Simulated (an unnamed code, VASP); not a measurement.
# Timings for Ba2CaSeO6: PBE and r²SCAN

The system is a crystal of composition Ba2CaSeO6. A run at the r²SCAN level (10 atoms, 6×6×6 k mesh) took 10 min in VASP, with 1 MPI rank on an AMD EPYC 7R13 (Zen 3).

Cell: 10 atoms, space group Fm-3m, edges of 5.878 Å, angles of 60°, 14.36 Å³ per atom. Single points with forces and stress, run with VASP 6.6.1. Settings: a 6×6×6 k mesh; no spin polarisation. Each run used 1 MPI rank on an AMD EPYC 7R13 (Zen 3).
- PBE (plane waves to 600 eV with PAW (Ba_sv, Ca_sv, O, Se)): 2.0 min; gap 2.01 eV, pressure −0.3 GPa, largest force 0.004 eV/Å
- r²SCAN (plane waves to 660 eV with PAW (Ba_sv, Ca_sv, O, Se)): 10 min; gap 2.54 eV, pressure −4.1 GPa, largest force 0.440 eV/Å

No ratio is drawn from the two times, since the runs differ in settings. The time of r²SCAN includes a first step with PBE, which took 2.2 min. A busy host probably lengthened the runs of PBE and r²SCAN.

Starting cell: 10 atoms, space group Fm-3m, edges of 6.118 Å, angles of 60°, 16.19 Å³ per atom. Relaxation of cell and atoms, run with the unnamed code. Further output: DOS, Bader charges, populations and fields on a grid. Settings: plane waves to 500 eV with PAW; a 6×6×6 k mesh; no spin polarisation; started from an earlier run. r²SCAN result: relaxed volume 13.80 Å³/atom, gap 3.07 eV.

Each step of the r²SCAN (VASP) run was launched with `mpirun -np 1 vasp_std > vasp.out`.

Times are wall-clock times, each measured once on a shared host, where other jobs can slow it. Gaps are read on the k mesh, which can miss the band edges. Results belong to these settings; their convergence is not shown here.
